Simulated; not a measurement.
# Timings for LuSe: LDA, r²SCAN and more

The system is a crystal of composition LuSe. A run at the r²SCAN level (2 atoms, 10×10×10 k mesh) took 8.5 s, on 2 threads of an Arm Neoverse V1. Every run below took under ten seconds.

Cell: 2 atoms, space group Pm-3m, edges of 3.489 Å, angles of 90°, 21.24 Å³ per atom. Single points with forces, stress and populations, computed with an electronic-structure code. Settings: a 10×10×10 k mesh; no spin polarisation. Each run used 2 threads of an Arm Neoverse V1.

| Method | Basis | Gap (eV) | Pressure (GPa) | Wall time | Notes |
| --- | --- | --- | --- | --- | --- |
| LDA | PAW, 420 eV | none | −7.0 | 3.5 s |  |
| PBEsol | PAW, 420 eV | none | −4.2 | 3.0 s |  |
| r²SCAN | PAW, 500 eV | none | −1.5 | 8.5 s | also fields on a grid |

No ratio to LDA is drawn for r²SCAN, since the runs differ in settings.

The r²SCAN run was launched with `dft run input.yaml --threads 2 --pin off --max-ram 2662MiB --backend cpu --events-out ev --progress --plain --runs-dir out`.

Times are wall-clock times, each measured once on a shared host, where other jobs can slow it. The program was a development build of December 2026, and later builds may differ in speed. Results belong to these settings; their convergence is not shown here.
